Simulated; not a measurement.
# Timings for CH3CuOSn: HF and r²SCAN

CH3CuOSn has 7 atoms, and is taken here as neutral and with spin multiplicity 1. A run at the r²SCAN-D4/def2-SVP level (100 basis functions) took 1.9 s, on 2 threads of an Arm Neoverse V2. Every run below took under ten seconds.

Neighbour distances include: Cu–Sn 3.21 Å, Cu–C 1.82 Å, C–O 1.13 Å, Sn–H 1.83 Å. Single points, computed with an electronic-structure code. Hardware for each run: 2 threads of an Arm Neoverse V2.
- r²SCAN-D4 (def2-SVP, 100 functions; no search from other starts; core potential): 1.9 s; energy −1969.57672 hartree
- HF (STO-3G, 58 functions): 4.8 s; energy −7696.46385 hartree

No ratio is drawn from the two times, since the runs differ in settings.

The r²SCAN-D4/def2-SVP run was launched with `dft run input.yaml --threads 2 --pin off --max-ram 4350MiB --events-out events.jsonl --progress --plain --runs-dir runs`.

Times are wall-clock times, each measured once on a shared host, where other jobs can slow it. The program was a development build of December 2026, and later builds may differ in speed. Unless noted, its times include a search for a lower state from other starts. Results belong to these settings; their convergence is not shown here.
